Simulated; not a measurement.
# How long does r²SCAN take for CH6AlO?

CH6AlO has 9 atoms, and is taken here with a charge of +1 and with spin multiplicity 1. A run at the r²SCAN-D4/def2-SVP level (76 basis functions) took 4.2 s, on 2 threads of an Intel Xeon at 2.5 GHz (Skylake/Cascade Lake). Every run below took under ten seconds.

Neighbour distances: Al–O 1.61 Å, C–O 1.43 Å, Al–H 1.50 Å, C–H 1.09 Å. No bond of normal length joins CH4AlO, H and H, which come within 0.89 Å. Single points, run with an electronic-structure code. Each run used 2 threads of an Intel Xeon at 2.5 GHz (Skylake/Cascade Lake).
- r²SCAN-D4 (def2-SVP, 76 functions; no search from other starts): 4.2 s; energy −358.80063 hartree
- HF (STO-3G, 25 functions): 0.86 s; energy −353.52570 hartree

No ratio is drawn from the two times, since the runs differ in settings.

The r²SCAN-D4/def2-SVP run was launched with `dft run input.yaml --threads 2 --pin off --max-ram 4350MiB --events-out events.jsonl --progress --plain --runs-dir runs`.

Each time is the wall time of a single run on a host shared with other jobs, which makes it rough. The times of the program are those of a development build of December 2026. Unless noted, its times include a search for a lower state from other starts. The results hold for the settings shown, and need not be converged.
